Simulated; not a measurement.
# What HF and r²SCAN cost for C3H11OSi

C3H11OSi (SMILES CC[O+](C)[SiH3]) has 16 atoms, and is taken here with a charge of +1 and with spin multiplicity 1. A run at the r²SCAN-D4/def2-SVP level (129 basis functions) needed 4.8 s, on 2 threads of an Intel Xeon at 2.5 GHz (Skylake/Cascade Lake). Every run below took under ten seconds.

Neighbour distances include: Si–O 1.79 Å, C–O 1.43 to 1.45 Å, C–C 1.51 Å, Si–H 1.45 to 1.46 Å. Single points, computed with an electronic-structure code. Each one ran with 2 threads of an Intel Xeon at 2.5 GHz (Skylake/Cascade Lake).

| Method | Basis | Energy (hartree) | Wall time | Notes |
| --- | --- | --- | --- | --- |
| r²SCAN-D4 | def2-SVP (129 functions) | −485.00150 | 4.8 s | no search from other starts |
| HF | STO-3G (40 functions) | −477.95056 | 0.61 s |  |

No cost ratio is given, since the runs differ in settings.

The r²SCAN-D4/def2-SVP run was launched with `dft run input.yaml --threads 2 --pin off --max-ram 4350MiB --events-out events.jsonl --progress --plain --runs-dir runs`.

Each time is the wall time of a single run on a host shared with other jobs, which makes it rough. The times of the program are those of a development build of December 2026. Unless noted, its times include a search for a lower state from other starts. Results belong to these settings; their convergence is not shown here.
